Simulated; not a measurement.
# Timings for C10H12NiP2: PBE, MP2 and more

C10H12NiP2 has 25 atoms, and is taken here as neutral and with spin multiplicity 1. A run at the MP2/def2-SVP level (267 basis functions) finished in 29 s, on 6 threads of an Intel Xeon at 2.7 GHz, building on an earlier run.

Neighbour distances include: Ni–P 2.10 Å, C–P 1.75 Å, C–C 1.40 to 1.41 Å, Ni–H 1.58 Å. Single points, run with an electronic-structure code. Each run used 6 threads of an Intel Xeon at 2.7 GHz.

| Method | Basis | Energy (hartree) | Correlation energy (hartree) | HOMO–LUMO gap (eV) | Dipole (D) | Wall time | Notes |
| --- | --- | --- | --- | --- | --- | --- | --- |
| PBE-D4 | def2-SVP (267 functions) | −2577.61201 | – | 2.18 | – | 4.0 s | no search from other starts; started from an earlier run |
| r²SCAN-D4 | def2-TZVP (501 functions) | −2579.22729 | – | 2.62 | – | 14 s | no search from other starts; started from an earlier run |
| HF | 6-31G (167 functions) | −2573.21802 | – | 7.50 | – | 4.0 s | no search from other starts |
| B3LYP | 6-31G (167 functions) | −2590.50904 | – | – | – | 6.0 s | no search from other starts; scalar-relativistic |
| PBE0-D4 | def2-SVP (267 functions) | −2577.66399 | – | 4.24 | – | 7.0 s | no search from other starts; started from an earlier run |
| ωB97M-V | cc-pVDZ (279 functions) | −2579.04782 | – | – | 1.63 | 32 s | also forces |
| MP2 | def2-SVP (267 functions) | −2575.28878 | −2.23513 | – | – | 29 s | 25 frozen orbitals; no search from other starts; started from an earlier run |

No ratio to PBE-D4/def2-SVP is drawn for the higher levels, because of different settings or a start from an earlier run.

The MP2/def2-SVP run was launched with `dft run in.yaml --threads 6 --pin off --events-out ev --progress --plain --max-ram 7833MiB`.

Times are wall-clock times, each measured once on a host shared with other jobs, which makes it rough. The program was a development build of December 2026, and later builds may differ in speed. Unless noted, its times include a search for a lower state from other starts. Results belong to these settings; their convergence is not shown here.
